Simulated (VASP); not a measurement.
Timings for MgGaSi: PBEsol and r²SCAN

The system is a crystal of composition MgGaSi. A relaxation of cell and atoms at the r²SCAN level (3 atoms, 6×6×6 k mesh) needed 4.8 min in VASP, with 1 MPI rank on an Intel Xeon Platinum 8488C (Sapphire Rapids). Every run below took under ten minutes.

Starting cell: 3 atoms, space group P-6m2, edges of 3.871, 3.871 and 4.131 Å, angles of 90°, 90° and 120°, 17.87 Å³ per atom. Relaxation of cell and atoms, run with VASP 6.6.1. Settings: plane waves to 600 eV with PAW (Ga_d, Mg, Si); a 6×6×6 k mesh; no spin polarisation. r²SCAN took 4.8 min with 1 MPI rank on an Intel Xeon Platinum 8488C (Sapphire Rapids). Result: relaxed volume 19.14 Å³/atom, no gap.

The time of r²SCAN includes a first step with PBE, which took 9.9 s.

Another cell: 3 atoms, space group P-6m2, edges of 4.027, 4.027 and 4.563 Å, angles of 90°, 90° and 120°, 21.36 Å³ per atom. Single point with forces, stress and fields on a grid, computed with VASP 6.6.1. Settings: plane waves to 520 eV with PAW (Ga_d, Mg, Si); a 6×6×4 k mesh; no spin polarisation. PBEsol took 22 s with 1 MPI rank on an Intel Xeon Platinum 8488C (Sapphire Rapids). Result: no gap, pressure −2.0 GPa.

Each step of the r²SCAN run was launched with:
    mpirun -np 1 vasp_std > vasp.out

Times are wall-clock times, each measured once on a shared host, where other jobs can slow it. The results hold for the settings shown, and need not be converged.
